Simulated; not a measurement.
# What PBEsol and HSE06 cost for Al32P33

The system is a supercell of composition Al32P33 with a charge of −1 per cell. A run at the HSE06 level (65 atoms, 1×1×1 shifted k mesh) finished in 2.9 min, on 7 threads of an Arm Neoverse V2. Every run below took under five minutes.

Cell: 65 atoms, edges of 10.940 Å, angles of 90°, 20.14 Å³ per atom. Single point with forces, populations and analysis of states, run with an electronic-structure code. Settings: plane waves to 420 eV with PAW; a 1×1×1 shifted k mesh; no spin polarisation; symmetry off. HSE06 took 2.9 min on 7 threads of an Arm Neoverse V2. Result: gap 1.79 eV, largest force 0.296 eV/Å.

Starting cell: 65 atoms, edges of 10.940 Å, angles of 90°, 20.14 Å³ per atom. Its atoms' positions may differ from those above. Relaxation of the atoms, computed with an electronic-structure code. Further output: populations. Settings: plane waves to 420 eV with PAW; a 1×1×1 shifted k mesh; no spin polarisation; symmetry off. PBEsol took 66 s on 7 threads of an Arm Neoverse V2. Result: gap 1.17 eV.

The HSE06 run was launched with `dft run in.yaml --threads 7 --pin off --max-ram 13300MiB --runs-dir r --events-out ev --progress --plain`.

Each time is the wall time of a single run on a host shared with other jobs, which makes it rough. The times of the program are those of a development build of December 2026. Gaps lie between the cell's highest filled and lowest empty level on the k mesh. The results hold for the settings shown, and need not be converged.
